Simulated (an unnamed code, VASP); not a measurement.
# The cost of calculations on BaZrO3

The system is a periodic cell of composition BaZrO3. A run at the HSE06+SOC level (40 atoms, 1×1×1 k mesh) took 80 s in the unnamed code, on one NVIDIA GB300 GPU and 8 threads of an Arm Neoverse V2.

Cell: 40 atoms, edges of 8.359 Å, angles of 90°, 14.60 Å³ per atom. Single point with forces, populations and analysis of states, computed with the unnamed code. Settings: plane waves to 420 eV with PAW; a 1×1×1 k mesh; noncollinear spin. HSE06+SOC took 80 s on one NVIDIA GB300 GPU and 8 threads of an Arm Neoverse V2. Result: gap 4.56 eV, largest force 0.067 eV/Å.

The cell is the same as above. Single point with forces and stress, computed with VASP 6.6.1. Settings: plane waves to 600 eV with PAW (Ba_sv, O, Zr_sv); a 1×1×1 shifted k mesh; no spin polarisation; symmetry off; PBEsol. Result: gap 3.98 eV, pressure 1.1 GPa, largest force 0.021 eV/Å.

A busy host probably lengthened the run of PBEsol.

Times are wall-clock times, each measured once on a host shared with other jobs, which makes it rough. Other jobs may have used the GPU too. The times of the unnamed code are those of a development build of December 2026. With spin, its times can include a search for a lower state. Gaps are read on the k mesh, which can miss the band edges. The 1×1×1 mesh is coarse, and a denser one would cost more. The results hold for the settings shown, and need not be converged.
